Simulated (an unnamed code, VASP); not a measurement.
# Ba3MoO6: PBEsol and r²SCAN

The system is a crystal of composition Ba3MoO6. A relaxation of cell and atoms at the r²SCAN+rVV10 level (10 atoms, 4×4×4 k mesh) finished in 65 min in VASP, with 1 MPI rank on an Intel Xeon.

Starting cell: 10 atoms, space group Fm-3m, edges of 6.206 Å, angles of 60°, 16.90 Å³ per atom. Relaxation of cell and atoms, run with VASP 6.6.1. Settings: plane waves to 660 eV with PAW (Ba_sv, Mo_sv, O); a 4×4×4 k mesh; no spin polarisation. r²SCAN+rVV10 took 65 min with 1 MPI rank on an Intel Xeon. Result: relaxed volume 17.34 Å³/atom, gap 2.42 eV.

The time of r²SCAN+rVV10 includes a first relaxation with PBE, which took 7.5 min.

Starting cell: 10 atoms, space group Fm-3m, edges of 6.348 Å, angles of 60°, 18.09 Å³ per atom. Relaxation of cell and atoms, computed with the unnamed code. Settings: plane waves to 420 eV with PAW; a 4×4×4 k mesh; no spin polarisation. PBEsol result: relaxed volume 16.90 Å³/atom, gap 2.06 eV.

Each step of the r²SCAN+rVV10 run was launched with `mpirun -np 1 vasp_std > vasp.out`.

Times are wall-clock times, each measured once on a shared host, where other jobs can slow it. Gaps are read on the k mesh, which can miss the band edges. The results hold for the settings shown, and need not be converged.
